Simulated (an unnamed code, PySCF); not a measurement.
# What CCSD(T) cost for CH6GeSe

CH6GeSe (SMILES [CH3][GeH2][SeH]) has 9 atoms, and is taken here as neutral and with spin multiplicity 1. A run at the CCSD(T)/def2-SVP level (108 basis functions) needed 9.6 s in the unnamed code, on 2 threads of an Arm Neoverse V2.

Neighbour distances include: Ge–Se 2.36 Å, Ge–C 1.95 Å, Se–H 1.47 Å, Ge–H 1.54 Å. Single points, computed with the unnamed code. Each run used 2 threads of an Arm Neoverse V2.

| Method | Basis | Energy (hartree) | Correlation energy (hartree) | HOMO–LUMO gap (eV) | Dipole (D) | Wall time | Notes |
| --- | --- | --- | --- | --- | --- | --- | --- |
| PBE0 | def2-TZVPD (202 functions) | −4519.71721 | – | 6.59 | 1.79 | 7.5 s | also forces |
| MP2 | def2-TZVPP (211 functions) | −4517.33808 | −0.71958 | – | – | 4.5 s | 19 frozen orbitals |
| CCSD(T) | def2-SVP (108 functions) | −4516.67691 | −0.66639 | – | – | 9.6 s | 19 frozen orbitals |

No ratio to PBE0/def2-TZVPD is drawn for MP2/def2-TZVPP or CCSD(T)/def2-SVP, since the runs differ in settings.

Neighbour distances include: Ge–Se 2.36 Å, Ge–C 1.95 Å, Se–H 1.47 Å, Ge–H 1.54 Å. Single points, computed with PySCF 2.14.0. Each one ran with 1 thread of an Intel Xeon at 2.7 GHz.

| Method | Basis | Energy (hartree) | HOMO–LUMO gap (eV) | Dipole (D) | Notes |
| --- | --- | --- | --- | --- | --- |
| BLYP | 6-31G* (90 functions) | −4519.75623 | 4.69 | 1.99 | also forces |
| B3LYP | 6-31G* (90 functions) | −4519.79190 | 6.30 | 2.04 | also forces |
| B2PLYP | 6-31G** (108 functions) | −4518.90297 | – | – | 19 frozen orbitals |

At the same numerical settings on the same kind of machine, B3LYP/6-31G* took about as long as BLYP/6-31G*. No ratio to BLYP/6-31G* is drawn for B2PLYP/6-31G**, since the runs differ in settings.

Another geometry was used too. Neighbour distances include: Ge–Se 2.34 Å, Ge–C 1.97 Å, Se–H 1.44 Å, Ge–H 1.51 Å. Single point, run with the unnamed code. Settings: def2-SVP (108 functions); no search from other starts. r²SCAN-D4 took 2.0 s on 2 threads of an Arm Neoverse V2. Result: energy −4519.67454 hartree, HOMO–LUMO gap 5.58 eV.

The CCSD(T)/def2-SVP run was launched with `dft run input.yaml --threads 2 --pin off --max-ram 5220MiB --events-out events.jsonl --progress --plain --runs-dir runs`.

Times are wall-clock times, each measured once on a host shared with other jobs, which makes it rough. The times of the unnamed code are those of a development build of December 2026. Unless noted, its times include a search for a lower state from other starts. The results hold for the settings shown, and need not be converged.
